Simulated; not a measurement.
# C5H4OS2: results and run times by method

C5H4OS2 (SMILES O=Cc1sccc1S) has 12 atoms, and is taken here as neutral and with spin multiplicity 1. A run at the CCSD(T)/def2-SVP level (140 basis functions) needed 84 s, on 2 threads of an Intel Xeon at 2.5 GHz (Skylake/Cascade Lake). Every run below took under five minutes.

Neighbour distances include: C–S 1.71 to 1.75 Å, C–O 1.23 Å, C–C 1.38 to 1.44 Å, S–H 1.38 Å. Single points, run with an electronic-structure code. Each one ran with 2 threads of an Intel Xeon at 2.5 GHz (Skylake/Cascade Lake).

| Method | Basis | Energy (hartree) | Correlation energy (hartree) | Wall time | Notes |
| --- | --- | --- | --- | --- | --- |
| MP2 | def2-TZVPP (326 functions) | −1063.05522 | −1.37081 | 52 s | 16 frozen orbitals |
| CCSD(T) | def2-SVP (140 functions) | −1062.29223 | −1.19018 | 84 s | 16 frozen orbitals |

No cost ratio is given, since the runs differ in settings.

Another geometry was used too. Neighbour distances include: C–S 1.71 to 1.75 Å, C–O 1.21 Å, C–C 1.36 to 1.44 Å, S–H 1.33 Å. Single point, computed with an electronic-structure code. Settings: def2-SVP (140 functions); no search from other starts. r²SCAN-D4 took 7.2 s on 2 threads of an Intel Xeon at 2.5 GHz (Skylake/Cascade Lake). Result: energy −1063.88407 hartree, HOMO–LUMO gap 3.25 eV.

The CCSD(T)/def2-SVP run was launched with `dft run input.yaml --threads 2 --pin off --max-ram 5220MiB --events-out events.jsonl --progress --plain --runs-dir runs`.

Times are wall-clock times, each measured once on a host shared with other jobs, which makes it rough. The program was a development build of December 2026, and later builds may differ in speed. Unless noted, its times include a search for a lower state from other starts. Results belong to these settings; their convergence is not shown here.
